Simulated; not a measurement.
# How long does PBE0 take for C5H7NSe?

C5H7NSe (SMILES Cc1c[se]nc1C) has 14 atoms, and is taken here as neutral and with spin multiplicity 3, which need not be its ground state. A run at the PBE0/def2-SVPD level (217 basis functions) took 37 s, on 4 threads of an Arm Neoverse V1.

Neighbour distances include: N–Se 1.83 Å, C–Se 1.86 Å, C–N 1.31 Å, C–C 1.37 to 1.50 Å. Single point, computed with an electronic-structure code. Settings: def2-SVPD (217 functions); unrestricted. PBE0 took 37 s on 4 threads of an Arm Neoverse V1. Result: energy −2649.86470 hartree.

Another geometry was used too. Neighbour distances include: N–Se 1.78 Å, C–Se 1.85 Å, C–N 1.30 Å, C–C 1.36 to 1.49 Å. Single point, run with an electronic-structure code. Settings: def2-SVP (151 functions); unrestricted; no search from other starts. r²SCAN-D4 took 7.2 s on 4 threads of an Arm Neoverse V1. Result: energy −2650.27061 hartree.

The PBE0/def2-SVPD run was launched with `dft run input.yaml --threads 4 --pin off --max-ram 7830MiB --events-out events.jsonl --progress --plain --runs-dir runs`.

Each time is the wall time of a single run on a shared host, where other jobs can slow it. The times of the program are those of a development build of December 2026. Unless noted, its times include a search for a lower state from other starts. Results belong to these settings; their convergence is not shown here.
